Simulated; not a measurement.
# The cost of calculations on NaNHSF

NaNHSF has 5 atoms, and is taken here as neutral and with spin multiplicity 1. A run at the CCSD(T)/def2-TZVPP level (150 basis functions) finished in 68 s, on 1 thread of an Arm Neoverse V1. Every run below took under five minutes.

Neighbour distances include: Na–S 2.65 Å, S–F 1.91 Å, N–S 1.60 Å, Na–F 2.11 Å. Single points, computed with an electronic-structure code. Hardware for each run: 1 thread of an Arm Neoverse V1.

| Method | Basis | Energy (hartree) | Correlation energy (hartree) | HOMO–LUMO gap (eV) | Dipole (D) | Wall time | Notes |
| --- | --- | --- | --- | --- | --- | --- | --- |
| PBE0 | def2-TZVPD (167 functions) | −715.37434 | – | 4.16 | 5.85 | 7.8 s | also forces |
| CCSD(T) | def2-TZVPP (150 functions) | −714.79209 | −0.87522 | – | – | 68 s | 8 frozen orbitals |

No cost ratio is given, since the runs differ in settings.

The CCSD(T)/def2-TZVPP run was launched with `dft run input.yaml --threads 1 --pin off --max-ram 2610MiB --events-out events.jsonl --progress --plain --runs-dir runs`.

Times are wall-clock times, each measured once on a host shared with other jobs, which makes it rough. The times of the program are those of a development build of December 2026. Unless noted, its times include a search for a lower state from other starts. The results hold for the settings shown, and need not be converged.
